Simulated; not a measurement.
# How long does PBE0 take for Rb3F3?

Rb3F3 has 6 atoms, and is taken here as neutral and with spin multiplicity 3, which need not be its ground state. A run at the PBE0-D4/def2-TZVP level (192 basis functions) finished in 30 s, on 4 threads of an Arm Neoverse V1.

Neighbour distances: Rb–Rb 3.83 to 5.04 Å, Rb–F 2.44 to 2.78 Å. Single points, computed with an electronic-structure code. Settings: def2-TZVP (192 functions); unrestricted; no search from other starts; core potential. Each run used 4 threads of an Arm Neoverse V1.
- PBE-D4 (started from an earlier run): 20 s; energy −371.75627 hartree
- r²SCAN-D4 (started from an earlier run): 54 s; energy −371.94978 hartree
- PBE0-D4: 30 s; energy −371.71355 hartree

No ratio to PBE-D4 is drawn for r²SCAN-D4 or PBE0-D4, because of different settings or a start from an earlier run.

The PBE0-D4 run was launched with `dft run in.yaml --threads 4 --pin off --events-out ev --progress --plain --max-ram 3916MiB`.

Each time is the wall time of a single run on a host shared with other jobs, which makes it rough. The times of the program are those of a development build of December 2026. Results belong to these settings; their convergence is not shown here.
